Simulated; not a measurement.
# The cost of calculations on C3H7GaOS

C3H7GaOS has 13 atoms, and is taken here as neutral and with spin multiplicity 1. A run at the CCSD(T)/def2-SVP level (141 basis functions) finished in 67 s, on 2 threads of an Intel Xeon at 2.5 GHz (Skylake/Cascade Lake). Every run below took under five minutes.

Neighbour distances include: Ga–S 2.19 Å, Ga–O 1.82 Å, Ga–C 1.94 Å, C–O 1.34 Å. Single points, computed with an electronic-structure code. Hardware for each run: 2 threads of an Intel Xeon at 2.5 GHz (Skylake/Cascade Lake).
- MP2 (def2-TZVPP, 312 functions; 18 frozen orbitals): 30 s; energy −2514.60212 hartree, correlation energy −1.13959 hartree
- CCSD(T) (def2-SVP, 141 functions; 18 frozen orbitals): 67 s; energy −2513.86832 hartree, correlation energy −1.01534 hartree

No cost ratio is given, since the runs differ in settings.

Another geometry was used too. Neighbour distances include: Ga–S 2.23 Å, Ga–O 1.78 Å, Ga–C 2.05 Å, C–O 1.35 Å. Single point, run with an electronic-structure code. Settings: def2-SVP (141 functions); no search from other starts. r²SCAN-D4 took 4.2 s on 2 threads of an Intel Xeon at 2.5 GHz (Skylake/Cascade Lake). Result: energy −2516.18560 hartree, HOMO–LUMO gap 4.40 eV.

The CCSD(T)/def2-SVP run was launched with `dft run input.yaml --threads 2 --pin off --max-ram 5220MiB --events-out events.jsonl --progress --plain --runs-dir runs`.

Times are wall-clock times, each measured once on a shared host, where other jobs can slow it. The times of the program are those of a development build of December 2026. Unless noted, its times include a search for a lower state from other starts. The results hold for the settings shown, and need not be converged.
